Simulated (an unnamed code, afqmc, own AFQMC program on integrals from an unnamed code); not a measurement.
CH3N: results and run times by method

CH3N has 5 atoms, and is taken here as neutral and with spin multiplicity 5, which need not be its ground state. A run at the CCSD(T)/def2-QZVPP level (204 basis functions) needed 1.9 min in the unnamed code, on 4 threads of an Intel Xeon Platinum 8259CL (Cascade Lake).

Neighbour distances: C–N 1.40 Å, C–H 1.10 Å. Single points, run with the unnamed code. Settings: unrestricted.

Method    Basis                       Energy (hartree)  Correlation energy (hartree)  Wall time  Hardware                                               Notes
PBE       cc-pVDZ (43 functions)      −94.06849         –                             1.4 s      1 thread, Intel Xeon at 2.6 GHz
r²SCAN    cc-pVDZ (43 functions)      −94.14176         –                             1.3 s      1 thread, Intel Xeon Platinum 8488C (Sapphire Rapids)
HF        cc-pVDZ (43 functions)      −93.65242         –                             0.48 s     1 thread, Intel Xeon at 2.6 GHz
B3LYP     cc-pVDZ (43 functions)      −94.18818         –                             1.5 s      1 thread, Intel Xeon at 2.6 GHz
HSE06     cc-pVDZ (43 functions)      −94.06975         –                             1.7 s      1 thread, Intel Xeon at 2.6 GHz
r²SCAN0   cc-pVDZ (43 functions)      −94.12975         –                             2.4 s      1 thread, Intel Xeon at 2.6 GHz
B2PLYP    cc-pVDZ (43 functions)      −94.08020         –                             2.4 s      1 thread, Intel Xeon at 2.6 GHz                        2 frozen orbitals
RPA@PBE   cc-pVDZ (43 functions)      −94.06778         −0.45034                      4.9 s      1 thread, Intel Xeon at 2.6 GHz                        2 frozen orbitals
CCSD(T)   cc-pVDZ (43 functions)      −93.92674         −0.27432                      7.5 s      1 thread, Intel Xeon at 2.6 GHz                        2 frozen orbitals
CCSD(T)   def2-TZVPP (104 functions)  −94.03023         −0.33053                      53 s       1 × NVIDIA H100 + 1 thread, AMD EPYC 7R13 (Zen 3)      2 frozen orbitals
CCSD(T)   def2-QZVPP (204 functions)  −94.07426         −0.34242                      1.9 min    4 threads, Intel Xeon Platinum 8259CL (Cascade Lake)   2 frozen orbitals
CCSDT(Q)  cc-pVDZ (43 functions)      −93.92887         −0.27645                      35 s       1 thread, Intel Xeon at 2.6 GHz                        2 frozen orbitals
CCSDTQ    STO-3G (13 functions)       −92.39680         −0.07584                      28 s       1 thread, Intel Xeon at 2.6 GHz                        2 frozen orbitals

No ratio to PBE/cc-pVDZ is drawn for the higher levels, because of different hardware or settings or searches for a lower state. CCSDT(Q)/cc-pVDZ lies 2.13 millihartree below CCSD(T)/cc-pVDZ.

The geometry is the same as above. Single point, run with afqmc (an in-house AFQMC program). Settings: cc-pVDZ (43 functions); unrestricted; 12 correlated electrons; integrals made beforehand. AFQMC/CISD (phaseless, with the CISD trial state; statistical error 0.53 millihartree) result: energy −93.92716 hartree.

The CCSD(T)/def2-QZVPP run was launched with:
    dft run in.yaml --threads 4 --pin off --events-out ev --progress --plain --max-ram 9574MiB

Times are wall-clock times, each measured once on a shared host, where other jobs can slow it. Other jobs may have used the GPU too. The unnamed code was a development build of December 2026, and later builds may differ in speed. Unless noted, its times include a search for a lower state from other starts. Results belong to these settings; their convergence is not shown here.
